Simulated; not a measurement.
# What PBE and PBE0 cost for Ga2H2S2Br4

Ga2H2S2Br4 has 10 atoms, and is taken here as neutral and with spin multiplicity 3, which need not be its ground state. A run at the PBE0-D4/def2-TZVP level (374 basis functions) took 21 s, on one NVIDIA H100 GPU and 2 threads of an AMD EPYC 7R13 (Zen 3).

Neighbour distances: Ga–Br 2.28 to 2.30 Å, Ga–S 2.39 Å, S–H 1.36 Å. Single points, run with an electronic-structure code. Settings: def2-TZVP (374 functions); unrestricted; no search from other starts. Each run used one NVIDIA H100 GPU and 2 threads of an AMD EPYC 7R13 (Zen 3).

| Method | Energy (hartree) | Wall time | Notes |
| --- | --- | --- | --- |
| PBE-D4 | −14941.69072 | 23 s | started from an earlier run |
| r²SCAN-D4 | −14944.01052 | 37 s | started from an earlier run |
| PBE0-D4 | −14942.16804 | 21 s |  |

No ratio to PBE-D4 is drawn for r²SCAN-D4 or PBE0-D4, because of different settings or a start from an earlier run.

The PBE0-D4 run was launched with `dft run in.yaml --threads 2 --pin off --events-out ev --progress --plain --max-ram 32768MiB --backend cuda --devices 0, --max-vram 18GiB`.

Each time is the wall time of a single run on a host shared with other jobs, which makes it rough. Other jobs may have used the GPU too. The times of the program are those of a development build of December 2026. Results belong to these settings; their convergence is not shown here.
